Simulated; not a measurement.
# Timings for LiBS2: PBE, HSE06 and more

The system is a crystal of composition LiBS2. A run at the HSE06 level (4 atoms, 4×4×4 k mesh) needed 16 s, on 4 threads of an Arm Neoverse V2. Every run below took under a minute.

Cell: 4 atoms, space group P-4m2, edges of 3.231, 3.231 and 5.642 Å, angles of 90°, 14.72 Å³ per atom. Single points, computed with an electronic-structure code. Settings: no spin polarisation. Each one ran with 4 threads of an Arm Neoverse V2.
- PBE (plane waves to 420 eV with PAW; 8×8×4 mesh; also optical spectra): 6.9 s; gap 1.67 eV
- r²SCAN (plane waves to 500 eV with PAW; 8×8×4 mesh; also optical spectra): 13 s; gap 2.05 eV
- HSE06 (plane waves to 420 eV with PAW; 4×4×4 mesh; also forces, stress and bands on a path): 16 s; gap 2.77 eV, pressure −0.7 GPa, largest force 0.179 eV/Å

No ratio to PBE is drawn for r²SCAN or HSE06, since the runs differ in settings.

The HSE06 run was launched with `dft run input.yaml --threads 4 --pin off --max-ram 3686MiB --backend cpu --events-out ev --progress --plain --runs-dir out`.

Each time is the wall time of a single run on a host shared with other jobs, which makes it rough. The program was a development build of December 2026, and later builds may differ in speed. Gaps are read on the k mesh, which can miss the band edges. The results hold for the settings shown, and need not be converged.
